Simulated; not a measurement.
# ZrBi at 3 levels of theory: results, times and hardware

The system is a crystal of composition ZrBi. A run at the HSE06 level (2 atoms, 6×6×6 k mesh) needed 56 s, on 2 threads of an Arm Neoverse V1. Every run below took under a minute.

Cell: 2 atoms, space group P-6m2, edges of 3.912, 3.912 and 4.011 Å, angles of 90°, 90° and 120°, 26.58 Å³ per atom. Single points with forces, stress, populations and fields on a grid, run with an electronic-structure code. Settings: no spin polarisation. Each one ran with 2 threads of an Arm Neoverse V1.

| Method | Basis | k mesh | Gap (eV) | Pressure (GPa) | Wall time | Notes |
| --- | --- | --- | --- | --- | --- | --- |
| PBE | PAW, 420 eV | 10×10×10 | none | 0.0 | 31 s | also bands on a path, DOS and Bader charges |
| r²SCAN | PAW, 500 eV | 10×10×10 | none | −0.7 | 14 s |  |
| HSE06 | PAW, 420 eV | 6×6×6 | none | −2.1 | 56 s |  |

No ratio to PBE is drawn for r²SCAN or HSE06, since the runs differ in settings.

The HSE06 run was launched with `dft run input.yaml --threads 2 --pin off --max-ram 2662MiB --backend cpu --events-out ev --progress --plain --runs-dir out`.

Each time is the wall time of a single run on a host shared with other jobs, which makes it rough. The program was a development build of December 2026, and later builds may differ in speed. The results hold for the settings shown, and need not be converged.
